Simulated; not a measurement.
# What RPBE and B3LYP cost for CH5AlBFOS

CH5AlBFOS has 11 atoms, and is taken here with a charge of −1 and with spin multiplicity 2. A run at the B3LYP/ANO-RCC-VTZP level (258 basis functions) finished in 28 s, on 4 threads of an Intel Xeon Platinum 8375C (Ice Lake).

Neighbour distances include: Al–S 2.52 Å, C–S 1.88 Å, B–S 1.83 Å, Al–C 1.98 Å. Single point with forces, run with an electronic-structure code. Settings: ANO-RCC-VTZP (258 functions); unrestricted; scalar-relativistic. B3LYP took 28 s on 4 threads of an Intel Xeon Platinum 8375C (Ice Lake). Result: energy −883.57652 hartree.

Another geometry was used too. Neighbour distances include: Al–S 2.57 Å, C–S 1.73 Å, B–S 1.81 Å, Al–C 2.01 Å. The geometry need not be a minimum. Single point with forces, run with an electronic-structure code. Settings: def2-TZVPD (288 functions); unrestricted. RPBE took 10 s on 4 threads of an Intel Xeon Platinum 8375C (Ice Lake). Result: energy −881.61995 hartree.

The B3LYP/ANO-RCC-VTZP run was launched with `dft run in.yaml --threads 4 --pin off --events-out ev --progress --plain --max-ram 10444MiB`.

Each time is the wall time of a single run on a host shared with other jobs, which makes it rough. The program was a development build of December 2026, and later builds may differ in speed. Unless noted, its times include a search for a lower state from other starts. The results hold for the settings shown, and need not be converged.
